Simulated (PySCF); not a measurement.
# How long does PBE0 take for C9H5ClOS?

C9H5ClOS (SMILES O=Cc1cc2cccc(Cl)c2s1) has 17 atoms, and is taken here as neutral and with spin multiplicity 1. A run at the PBE0/def2-SVP level (201 basis functions) finished in 21 s in PySCF, on 1 thread of an Arm Neoverse V1.

Neighbour distances include: C–Cl 1.73 Å, C–S 1.73 to 1.75 Å, C–O 1.20 Å, C–C 1.37 to 1.45 Å. NMR calculation, run with PySCF 2.14.0 (with in-house routines). Settings: pcSseg-1 (243 functions); density fitting; continuum solvent, dichloromethane. B97-2 took 58 s on 1 thread of an Arm Neoverse V1. Result: mean C shielding 42.4 ppm, mean H shielding 23.20 ppm, HOMO–LUMO gap 4.22 eV.

The geometry is the same as above. Single point, computed with PySCF 2.14.0 (with in-house routines). Settings: def2-SVP (201 functions); density fitting; continuum solvent, dichloromethane. PBE0 took 21 s on 1 thread of an Arm Neoverse V1. Result: energy −1278.24639 hartree, HOMO–LUMO gap 4.48 eV, dipole 6.11 D.

Each time is the wall time of a single run on a host shared with other jobs, which makes it rough. Results belong to these settings; their convergence is not shown here.
